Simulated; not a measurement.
# The cost of calculations on C10H6CrF12O6

C10H6CrF12O6 has 35 atoms, and is taken here with a charge of +1 and with spin multiplicity 4, which need not be its ground state. A run at the PBE0-D4/def2-TZVP level (949 basis functions) finished in 39 s, on one NVIDIA H100 GPU and 2 threads of an AMD EPYC 7R13 (Zen 3). Every run below took under a minute.

Neighbour distances include: Cr–O 1.97 to 2.44 Å, C–F 1.34 to 1.35 Å, C–O 1.27 to 1.28 Å, C–C 1.40 to 1.54 Å. Single points, run with an electronic-structure code. Settings: def2-TZVP (949 functions); unrestricted; no search from other starts; density fitting. Each one ran with one NVIDIA H100 GPU and 2 threads of an AMD EPYC 7R13 (Zen 3).

| Method | Energy (hartree) | Wall time | Notes |
| --- | --- | --- | --- |
| LDA | −3063.02902 | 26 s | started from an earlier run |
| PBE-D4 | −3077.21358 | 28 s | started from an earlier run |
| B97M-V | −3078.63492 | 44 s | started from an earlier run |
| r²SCAN-D4 | −3078.53419 | 29 s | started from an earlier run |
| HF | −3068.71782 | 31 s | started from an earlier run |
| PBE0-D4 | −3077.17904 | 39 s |  |

No ratio to PBE-D4 is drawn for B97M-V, r²SCAN-D4 or PBE0-D4, because of different settings or a start from an earlier run.

The PBE0-D4 run was launched with `dft run in.yaml --threads 2 --pin off --events-out ev --progress --plain --max-ram 32768MiB --backend cuda --devices 0, --max-vram 18GiB`.

Times are wall-clock times, each measured once on a host shared with other jobs, which makes it rough. Other jobs may have used the GPU too. The times of the program are those of a development build of December 2026. The results hold for the settings shown, and need not be converged.
